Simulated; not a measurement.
# Timings for Al48N49: PBE, HSE06 and more

The system is a supercell of composition Al48N49 with a charge of −2 per cell. A run at the HSE06 level (97 atoms, 1×1×1 shifted k mesh) finished in 69 s, on one NVIDIA H100 GPU and 4 threads of an AMD EPYC 7R13 (Zen 3). Every run below took under five minutes.

Cell: 97 atoms, edges of 9.341, 10.787 and 9.967 Å, angles of 90°, 10.35 Å³ per atom. Single points with forces, populations and analysis of states, run with an electronic-structure code. Settings: a 1×1×1 shifted k mesh; spin-polarised; symmetry off. Each one ran with one NVIDIA H100 GPU and 4 threads of an AMD EPYC 7R13 (Zen 3).

| Method | Basis | Gap (eV) | Largest force (eV/Å) | Net moment (μB) | Wall time |
| --- | --- | --- | --- | --- | --- |
| LDA | PAW, 420 eV | 0.75 | 0.115 | 1.00 | 7.2 s |
| PBE | PAW, 420 eV | 0.98 | 0.082 | 1.00 | 5.3 s |
| r²SCAN | PAW, 500 eV | 1.63 | 0.198 | 1.00 | 9.2 s |
| HSE06 | PAW, 420 eV | 2.59 | 0.288 | 1.00 | 69 s |

No ratio to PBE is drawn for r²SCAN or HSE06, because of different settings or searches for a lower state. From PBE to HSE06 the gap goes from 0.98 to 2.59 eV.

The HSE06 run was launched with `dft run in.yaml --threads 4 --pin off --max-ram 61750MiB --runs-dir r --events-out ev --progress --plain --backend cuda --devices 0, --max-vram 37GiB`.

Times are wall-clock times, each measured once on a shared host, where other jobs can slow it. Other jobs may have used the GPU too. The program was a development build of December 2026, and later builds may differ in speed. With spin, its times can include a search for a lower state. Gaps lie between the cell's highest filled and lowest empty level on the k mesh. Results belong to these settings; their convergence is not shown here.
